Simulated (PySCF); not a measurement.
# What revPBE and PBE0 cost for C5H7F5

C5H7F5 (SMILES CC(C(F)CF)C(F)(F)F) has 17 atoms, and is taken here as neutral and with spin multiplicity 1. An NMR calculation at the PBE0/pcSseg-1 level (205 basis functions) took 25 s in PySCF, on 1 thread of an AMD EPYC 7B13 (Zen 3). Every run below took under a minute.

Neighbour distances: C–F 1.34 to 1.38 Å, C–C 1.53 to 1.54 Å, C–H 1.09 to 1.10 Å. NMR calculation, run with PySCF 2.14.0 (with in-house routines). Settings: pcSseg-1 (205 functions); density fitting. PBE0 took 25 s on 1 thread of an AMD EPYC 7B13 (Zen 3). Result: mean C shielding 111.1 ppm, mean H shielding 28.64 ppm, HOMO–LUMO gap 10.94 eV.

Another geometry was used too. Neighbour distances: C–F 1.33 to 1.37 Å, C–C 1.53 to 1.54 Å, C–H 1.09 to 1.10 Å. Single point, run with PySCF 2.14.0 (with in-house routines). Settings: 6-31+G* (194 functions); density fitting; continuum solvent, acetonitrile. revPBE took 12 s on 1 thread of an AMD EPYC 7B13 (Zen 3). Result: energy −693.76041 hartree, HOMO–LUMO gap 7.45 eV, dipole 2.59 D.

Times are wall-clock times, each measured once on a shared host, where other jobs can slow it. The results hold for the settings shown, and need not be converged.
